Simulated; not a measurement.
# Timings for C3H7Br: r²SCAN and PBE0

C3H7Br (SMILES CC(C)Br) has 11 atoms, and is taken here as neutral and with spin multiplicity 3, which need not be its ground state. A run at the PBE0/def2-TZVPD level (231 basis functions) finished in 16 s, on 2 threads of an AMD EPYC 9R45 (Zen 5). Every run below took under a minute.

Neighbour distances: C–Br 2.01 Å, C–C 1.52 Å, C–H 1.09 to 1.10 Å. Single point, computed with an electronic-structure code. Settings: def2-TZVPD (231 functions); unrestricted. PBE0 took 16 s on 2 threads of an AMD EPYC 9R45 (Zen 5). Result: energy −2692.09788 hartree.

Another geometry was used too. Neighbour distances: C–Br 1.98 Å, C–C 1.52 Å, C–H 1.09 Å. Single point, run with an electronic-structure code. Settings: def2-SVP (109 functions); unrestricted; no search from other starts. r²SCAN-D4 took 2.8 s on 2 threads of an AMD EPYC 9R45 (Zen 5). Result: energy −2692.00538 hartree.

The PBE0/def2-TZVPD run was launched with `dft run input.yaml --threads 2 --pin off --max-ram 4350MiB --events-out events.jsonl --progress --plain --runs-dir runs`.

Times are wall-clock times, each measured once on a host shared with other jobs, which makes it rough. The program was a development build of December 2026, and later builds may differ in speed. Unless noted, its times include a search for a lower state from other starts. The results hold for the settings shown, and need not be converged.
